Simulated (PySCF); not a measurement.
# Timings for C3H3GdS6: PBE, M06-L and more

C3H3GdS6 has 13 atoms, and is taken here as neutral and with spin multiplicity 1. A run at the M06-L level (198 basis functions) finished in 21 s in PySCF, on 4 threads of an Arm Neoverse V2, building on an earlier run.

Neighbour distances: Gd–S 2.85 Å, Gd–C 3.15 Å, C–S 1.69 Å, C–H 1.10 Å. Single points with forces, computed with PySCF 2.14.0. Settings: Gd lcecp-1-SVP with ECP53, S def2-SVP, C def2-SVP, H def2-SVP (198 functions); density fitting; 7 f electrons in the core, outside the multiplicity; started from an earlier run. Each run used 4 threads of an Arm Neoverse V2.

| Method | Energy (hartree) | HOMO–LUMO gap (eV) | Dipole (D) | Wall time |
| --- | --- | --- | --- | --- |
| PBE | −2539.40277 | 2.69 | 0.00 | 13 s |
| revPBE | −2540.12531 | 2.73 | 0.00 | 12 s |
| M06-L | −2540.56482 | 3.00 | 0.04 | 21 s |

No ratio to PBE is drawn for M06-L, because of a start from an earlier run.

The M06-L run was launched with `OMP_NUM_THREADS=4 python run.py`.

Each time is the wall time of a single run on a host shared with other jobs, which makes it rough. Results belong to these settings; their convergence is not shown here.
